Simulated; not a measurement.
# What PBEsol and HSE06 cost for LaAlO3

The system is a periodic cell of composition LaAlO3. A run at the HSE06 level (40 atoms, 1×1×1 k mesh) needed 28 s, on one NVIDIA H100 GPU and 2 threads of an AMD EPYC 7R13 (Zen 3).

Cell: 40 atoms, space group Pm-3m, edges of 7.544 Å, angles of 90°, 10.73 Å³ per atom. Single points with forces, populations and analysis of states, computed with an electronic-structure code. Settings: a 1×1×1 k mesh; no spin polarisation.

| Method | Basis | Gap (eV) | Wall time | Hardware | Notes |
| --- | --- | --- | --- | --- | --- |
| PBEsol | PAW, 420 eV | 3.36 | 5.0 s | 2 threads, AMD EPYC 7R13 (Zen 3) | also stress |
| r²SCAN | PAW, 500 eV | 3.97 | 10 s | 2 threads, AMD EPYC 7R13 (Zen 3) |  |
| HSE06 | PAW, 420 eV | 4.82 | 28 s | 1 × NVIDIA H100 + 2 threads, AMD EPYC 7R13 (Zen 3) |  |

No ratio to PBEsol is drawn for r²SCAN or HSE06, since the runs differ in hardware or settings. From PBEsol to HSE06 the gap goes from 3.36 to 4.82 eV.

The HSE06 run was launched with `dft run in.yaml --threads 2 --pin off --max-ram 19000MiB --runs-dir r --events-out ev --progress --plain --backend cuda --devices 0, --max-vram 18GiB`.

Times are wall-clock times, each measured once on a host shared with other jobs, which makes it rough. Other jobs may have used the GPU too. The times of the program are those of a development build of December 2026. Gaps are read on the k mesh, which can miss the band edges. The 1×1×1 mesh is coarse, and a denser one would cost more. The results hold for the settings shown, and need not be converged.
